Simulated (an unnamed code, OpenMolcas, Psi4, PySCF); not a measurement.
# The cost of calculations on SiO2

SiO2 has 3 atoms, and is taken here with a charge of +1 and with spin multiplicity 2. A run at the CCSD(T)/def2-QZVPP level (184 basis functions) finished in 16 s in the unnamed code, on one NVIDIA H100 GPU and 2 threads of an AMD EPYC 7R13 (Zen 3).

Neighbour distances: Si–O 1.51 Å. Single points, run with the unnamed code. Settings: unrestricted.

| Method | Basis | Energy (hartree) | Correlation energy (hartree) | Wall time | Hardware | Notes |
| --- | --- | --- | --- | --- | --- | --- |
| SVWN5 | cc-pVTZ (94 functions) | −437.35774 | – | 14 s | 1 thread, Arm Neoverse V1 |  |
| revPBE | cc-pVTZ (94 functions) | −439.46857 | – | 57 s | 1 thread, Arm Neoverse V1 |  |
| r²SCAN-D4 | def2-TZVPP (104 functions) | −439.47661 | – | 39 s | 2 threads, AMD EPYC 7R13 (Zen 3) |  |
| HF | cc-pVTZ (94 functions) | −438.30588 | – | 35 s | 1 thread, Arm Neoverse V1 |  |
| BHLYP | cc-pVTZ (94 functions) | −439.47735 | – | 41 s | 1 thread, Arm Neoverse V1 |  |
| PBE0 | cc-pVTZ (94 functions) | −439.27251 | – | 43 s | 1 thread, Arm Neoverse V1 |  |
| r²SCAN0 | cc-pVTZ (94 functions) | −439.42435 | – | 48 s | 1 thread, Arm Neoverse V1 |  |
| B2PLYP | cc-pVTZ (94 functions) | −439.35203 | – | 70 s | 1 thread, Arm Neoverse V1 | 7 frozen orbitals |
| MP2 | cc-pVTZ (94 functions) | −438.82431 | −0.51843 | 42 s | 1 thread, Arm Neoverse V1 | 7 frozen orbitals |
| RPA@PBE0 | cc-pVTZ (94 functions) | −439.03350 | −0.77108 | 73 s | 1 thread, Arm Neoverse V1 | 7 frozen orbitals |
| CCSD(T) | cc-pVTZ (94 functions) | −438.86000 | −0.55411 | 60 s | 1 thread, Arm Neoverse V1 | 7 frozen orbitals |
| CCSD(T) | def2-QZVPP (184 functions) | −438.91860 | −0.58890 | 16 s | 1 × NVIDIA H100 + 2 threads, AMD EPYC 7R13 (Zen 3) | 7 frozen orbitals |
| CCSDT | STO-3G (19 functions) | −433.13656 | −0.18033 | 1.2 s | 1 thread, Arm Neoverse V2 | 7 frozen orbitals |
| CCSDT(Q) | STO-3G (19 functions) | −433.13820 | −0.18197 | 3.3 s | 1 thread, Arm Neoverse V2 | 7 frozen orbitals |
| CCSDTQ | STO-3G (19 functions) | −433.13703 | −0.18080 | 94 s | 1 thread, Arm Neoverse V2 | 7 frozen orbitals |
| full CI | STO-3G (19 functions) | −433.13723 | – | 2.3 s | 1 thread, Arm Neoverse V2 | 7 frozen orbitals |

No ratio to SVWN5/cc-pVTZ is drawn for the higher levels, because of different hardware or settings or searches for a lower state. ⟨S²⟩ of the unrestricted determinant reaches 1.23, against 0.75 for a pure spin state. MP2/cc-pVTZ gives 94 % of the correlation energy of CCSD(T)/cc-pVTZ. The T1 diagnostic reaches 0.070, so coupled cluster is less dependable here than usual.

The geometry is the same as above. Single points, run with Psi4 1.11. Settings: cc-pVTZ (94 functions); unrestricted. Each run used 1 thread of an Intel Xeon at 2.5 GHz (Skylake/Cascade Lake).

| Method | Energy (hartree) | Correlation energy (hartree) | Notes |
| --- | --- | --- | --- |
| PBE | −439.27382 | – | also forces |
| TPSS | −439.60674 | – |  |
| HF | −438.30366 | – | also forces |
| B3LYP | −439.57667 | – | also forces |
| B2PLYP | −439.35204 | – | 7 frozen orbitals; density fitting for correlation |
| MP2 | −438.79997 | −0.49631 | 7 frozen orbitals |
| MP3 | −438.80542 | −0.50177 | 7 frozen orbitals |
| CCSD(T) | −438.86180 | −0.55814 | 7 frozen orbitals |

⟨S²⟩ of the unrestricted determinant reaches 1.09, against 0.75 for a pure spin state. MP2 gives 89 % of the correlation energy of CCSD(T). The T1 diagnostic reaches 0.082, so coupled cluster is less dependable here than usual.

The geometry is the same as above. Single points, computed with PySCF 2.14.0. Settings: STO-3G (19 functions); unrestricted.

| Method | Energy (hartree) | Correlation energy (hartree) | Hardware | Notes |
| --- | --- | --- | --- | --- |
| PBE | −433.82224 | – | 1 thread, Arm Neoverse V1 |  |
| r²SCAN | −434.05739 | – | 1 thread, Arm Neoverse V1 |  |
| HF | −432.95623 | – | 1 thread, Arm Neoverse V2 |  |
| PBE0 | −433.85528 | – | 1 thread, Arm Neoverse V1 |  |
| B2PLYP | −433.80928 | – | 1 thread, Arm Neoverse V1 | 7 frozen orbitals |
| MP2 | −433.06688 | −0.11065 | 1 thread, Arm Neoverse V1 | 7 frozen orbitals |
| CISD | −433.10675 | −0.15052 | 1 thread, Arm Neoverse V1 | 7 frozen orbitals |
| CCSD(T) | −433.13300 | −0.17676 | 1 thread, Arm Neoverse V1 | 7 frozen orbitals |
| CCSDT | −433.13656 | −0.18033 | 1 thread, Arm Neoverse V1 | 7 frozen orbitals |

⟨S²⟩ of the unrestricted determinant reaches 1.23, against 0.75 for a pure spin state. CCSDT lies 3.56 millihartree below CCSD(T). The T1 diagnostic reaches 0.070, so coupled cluster is less dependable here than usual.

The geometry is the same as above. Single points, run with OpenMolcas 26.06. Settings: cc-pVTZ (94 functions). Each run used 1 thread of an Intel Xeon Platinum 8375C (Ice Lake).

| Method | Energy (hartree) | Notes |
| --- | --- | --- |
| PBE | −439.27382 | unrestricted |
| r²SCAN | −439.46966 | unrestricted |
| HF | −438.30366 | unrestricted |
| PBE0 | −439.27251 | unrestricted |
| CCSD(T) | −438.85916 | 7 frozen orbitals; restricted open-shell |

⟨S²⟩ of the unrestricted determinant reaches 1.09, against 0.75 for a pure spin state.

The CCSD(T)/def2-QZVPP run was launched with `dft run in.yaml --threads 2 --pin off --events-out ev --progress --plain --max-ram 32768MiB --backend cuda --devices 0, --max-vram 18GiB`.

Times are wall-clock times, each measured once on a shared host, where other jobs can slow it. Other jobs may have used the GPU too. The unnamed code was a development build of December 2026, and later builds may differ in speed. Unless noted, its times include a search for a lower state from other starts. The results hold for the settings shown, and need not be converged.
